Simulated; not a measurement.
C6: results and run times by method

The system is a sheet of composition C6. A run at the HSE06 level (6 atoms, 12×12×1 k mesh) took 3.0 min, on 8 threads of an Intel Xeon Platinum 8375C (Ice Lake). Every run below took under five minutes.

Cell: 6 atoms, edges of 2.461, 2.461 and 19.708 Å, angles of 90°, 90° and 120°. Single points with analysis of states, computed with an electronic-structure code. Settings: no spin polarisation. Each one ran with 8 threads of an Intel Xeon Platinum 8375C (Ice Lake).

Method  Basis        k mesh   Gap (eV)  Wall time
PBE     PAW, 420 eV  24×24×1  0.02      2.9 s
r²SCAN  PAW, 500 eV  24×24×1  0.02      5.4 s
HSE06   PAW, 420 eV  12×12×1  0.02      3.0 min

No ratio to PBE is drawn for r²SCAN or HSE06, since the runs differ in settings.

Another structure of this composition, at the start: 6 atoms, edges of 2.460, 2.460 and 20.700 Å, angles of 90°, 90° and 120°. Relaxations of the atoms and part of the cell, run with an electronic-structure code. Settings: an 18×18×1 k mesh; no spin polarisation.

Method        Basis        Gap (eV)  Wall time  Hardware
PBE-D3(BJ)    PAW, 420 eV  none      10 s       4 threads, Arm Neoverse V1
r²SCAN+rVV10  PAW, 500 eV  0.01      18 s       4 threads, Intel Xeon 6975P-C (Granite Rapids)

No cost ratio is given, since the runs differ in hardware and settings.

The HSE06 run was launched with:
    dft run input.yaml --threads 8 --pin off --max-ram 24576MiB --backend cpu --events-out ev --progress --plain --runs-dir out

Each time is the wall time of a single run on a host shared with other jobs, which makes it rough. The times of the program are those of a development build of December 2026. Gaps are read on the k mesh, which can miss the band edges. Results belong to these settings; their convergence is not shown here.
